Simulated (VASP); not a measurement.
# Al10As10: results and run times by method

The system is a slab of composition Al10As10. A run at the HSE06 level (20 atoms, 4×3×1 k mesh) needed 43 min in VASP, on one NVIDIA H100 GPU and 4 MPI ranks on an AMD EPYC 7R13 (Zen 3).

Cell: 20 atoms, edges of 4.012, 5.674 and 31.055 Å, angles of 90°. Single points with forces, stress and fields on a grid, run with VASP 6.6.1. Settings: plane waves to 400 eV with PAW (Al, As); no spin polarisation.

| Method | k mesh | Gap (eV) | Largest force (eV/Å) | Wall time | Hardware | Notes |
| --- | --- | --- | --- | --- | --- | --- |
| PBEsol | 6×4×1 | 0.89 | 0.042 | 9.7 min | 1 MPI rank, AMD EPYC (Zen 5) |  |
| HSE06 | 4×3×1 | 1.60 | 0.141 | 43 min | 1 × NVIDIA H100 + 4 MPI ranks, AMD EPYC 7R13 (Zen 3) | PRECFOCK = Fast |

No cost ratio is given, since the runs differ in hardware and settings. The time of HSE06 includes a first step with PBE, which took 80 s. A busy host probably lengthened the run of HSE06.

Each step of the HSE06 run was launched with `mpirun -np 4 vasp_std > vasp.out`.

Times are wall-clock times, each measured once on a shared host, where other jobs can slow it. Other jobs may have used the GPU too. Gaps lie between the cell's highest filled and lowest empty level on the k mesh. The results hold for the settings shown, and need not be converged.
